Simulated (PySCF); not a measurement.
# What BLYP and TPSSh cost for Sm2Cl3

Sm2Cl3 has 5 atoms, and is taken here with a charge of +1 and with spin multiplicity 1. A run at the TPSSh level (116 basis functions) finished in 15 s in PySCF, on 2 threads of an Arm Neoverse N1, building on an earlier run. Every run below took under a minute.

Neighbour distances: Sm–Cl 2.58 to 2.88 Å. Single points with forces, computed with PySCF 2.14.0. Settings: Sm lcecp-0-SVP with ECP52, Cl def2-SVP (116 functions); density fitting; 6 f electrons in the core, outside the multiplicity; started from an earlier run. Each run used 2 threads of an Arm Neoverse N1.
- BLYP: 11 s; energy −1437.88758 hartree, HOMO–LUMO gap 3.23 eV
- r²SCAN: 16 s; energy −1437.90499 hartree, HOMO–LUMO gap 4.41 eV
- TPSSh: 15 s; energy −1438.01541 hartree, HOMO–LUMO gap 4.50 eV
- ωB97X: 18 s; energy −1437.98467 hartree, HOMO–LUMO gap 9.55 eV

No ratio to BLYP is drawn for r²SCAN, TPSSh or ωB97X, because of a start from an earlier run.

The TPSSh run was launched with `OMP_NUM_THREADS=2 python run.py`.

Each time is the wall time of a single run on a host shared with other jobs, which makes it rough. The results hold for the settings shown, and need not be converged.
